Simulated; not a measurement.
# The cost of calculations on Mg3Al2N4

The system is a crystal of composition Mg3Al2N4. A run at the r²SCAN level (18 atoms, 5×5×5 k mesh) took 1.9 min, on 1 thread of an Arm Neoverse V1.

Cell: 18 atoms, space group C2/c, edges of 6.189, 6.189 and 5.490 Å, angles of 90.3°, 90.3° and 71.9°, 11.11 Å³ per atom. Single points with forces, stress, populations, fields on a grid and field gradients, run with an electronic-structure code. Settings: a 5×5×5 k mesh; no spin polarisation. Hardware for each run: 1 thread of an Arm Neoverse V1.
- PBE (plane waves to 420 eV with PAW): 50 s; gap 2.65 eV, pressure −0.2 GPa, largest force 0.029 eV/Å
- r²SCAN (plane waves to 500 eV with PAW): 1.9 min; gap 3.24 eV, pressure −4.3 GPa, largest force 0.151 eV/Å

No cost ratio is given, since the runs differ in settings.

The r²SCAN run was launched with `dft run input.yaml --threads 1 --pin off --max-ram 2560MiB --backend cpu --events-out ev --progress --plain --runs-dir out`.

Each time is the wall time of a single run on a host shared with other jobs, which makes it rough. The times of the program are those of a development build of December 2026. Gaps are read on the k mesh, which can miss the band edges. The results hold for the settings shown, and need not be converged.
